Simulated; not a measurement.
# Timings for TaWN2: PBEsol and r²SCAN

The system is a crystal of composition TaWN2. A relaxation of cell and atoms at the r²SCAN level (16 atoms, 6×6×6 k mesh) took 5.8 min, on 2 threads of an Intel Xeon 6975P-C (Granite Rapids). Every run below took under ten minutes.

Starting cell: 16 atoms, space group Ama2, edges of 5.773, 5.790 and 5.790 Å, angles of 120°, 90° and 90°, 10.47 Å³ per atom. Relaxation of cell and atoms, computed with an electronic-structure code. Settings: plane waves to 500 eV with PAW; a 6×6×6 k mesh; no spin polarisation. r²SCAN took 5.8 min on 2 threads of an Intel Xeon 6975P-C (Granite Rapids). Result: relaxed volume 10.46 Å³/atom, no gap.

Starting cell: 16 atoms, space group Ama2, edges of 5.744, 5.768 and 5.768 Å, angles of 120°, 90° and 90°, 10.34 Å³ per atom. Relaxation of cell and atoms, computed with an electronic-structure code. Settings: plane waves to 420 eV with PAW; a 6×6×6 k mesh; no spin polarisation. PBEsol took 5.9 min on 2 threads of an AMD EPYC 7R43 (Zen 3). Result: relaxed volume 10.33 Å³/atom, no gap.

The r²SCAN run was launched with `dft run input.yaml --threads 2 --pin off --max-ram 5120MiB --backend cpu --events-out ev --progress --plain --runs-dir out`.

Each time is the wall time of a single run on a host shared with other jobs, which makes it rough. The times of the program are those of a development build of December 2026. Results belong to these settings; their convergence is not shown here.
